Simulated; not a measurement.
# What PBE and r²SCAN cost for ZrGe2

The system is a crystal of composition ZrGe2. A relaxation of cell and atoms at the r²SCAN level (6 atoms, 9×9×9 k mesh) took 5.9 min, on 2 threads of an Arm Neoverse V1. Every run below took under ten minutes.

Starting cell: 6 atoms, space group Cmcm, edges of 7.723, 7.723 and 3.761 Å, angles of 90°, 90° and 151.6°, 17.78 Å³ per atom. Relaxations of cell and atoms, computed with an electronic-structure code. Settings: no spin polarisation. Each run used 2 threads of an Arm Neoverse V1.
- PBE (plane waves to 420 eV with PAW (an earlier set); 6×6×6 mesh): 65 s; relaxed volume 18.47 Å³/atom, no gap
- PBEsol (plane waves to 420 eV with PAW (an earlier set); 6×6×6 mesh): 64 s; relaxed volume 17.76 Å³/atom, no gap
- r²SCAN (plane waves to 500 eV with PAW; 9×9×9 mesh; also fields on a grid): 5.9 min; relaxed volume 18.25 Å³/atom, no gap

No ratio to PBE is drawn for r²SCAN, since the runs differ in settings.

The r²SCAN run was launched with `dft run input.yaml --threads 2 --pin off --max-ram 5120MiB --backend cpu --events-out ev --progress --plain --runs-dir out`.

Times are wall-clock times, each measured once on a host shared with other jobs, which makes it rough. The program was a development build of December 2026, and later builds may differ in speed. Results belong to these settings; their convergence is not shown here.
